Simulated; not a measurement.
CH4BO: results and run times by method

CH4BO has 7 atoms, and is taken here as neutral and with spin multiplicity 2. A run at the CCSD(T)/def2-TZVPP level (149 basis functions) finished in 75 s, on 2 threads of an Arm Neoverse V1.

Neighbour distances: C–O 1.28 Å, O–H 0.98 Å, B–H 1.19 to 1.20 Å. No bond of normal length joins BH3 and CHO, which come within 1.89 Å. Single points, computed with an electronic-structure code. Settings: def2-TZVPP (149 functions); unrestricted. Each run used 2 threads of an Arm Neoverse V1.

Method     Energy (hartree)  Correlation energy (hartree)  Wall time  Notes
PBE-D4     −140.27022        –                             3.2 s
r²SCAN-D4  −140.37007        –                             7.0 s
B3LYP-D4   −140.47037        –                             3.4 s
PBE0-D4    −140.28169        –                             3.3 s
ωB97M-V    −140.39099        –                             14 s
CCSD(T)    −140.16709        −0.52388                      75 s       3 frozen orbitals

No ratio to PBE-D4 is drawn for the higher levels, because of different settings or searches for a lower state.

The CCSD(T) run was launched with:
    dft run in.yaml --threads 2 --pin off --events-out ev --progress --plain --max-ram 4352MiB

Times are wall-clock times, each measured once on a shared host, where other jobs can slow it. The program was a development build of December 2026, and later builds may differ in speed. Unless noted, its times include a search for a lower state from other starts. Results belong to these settings; their convergence is not shown here.
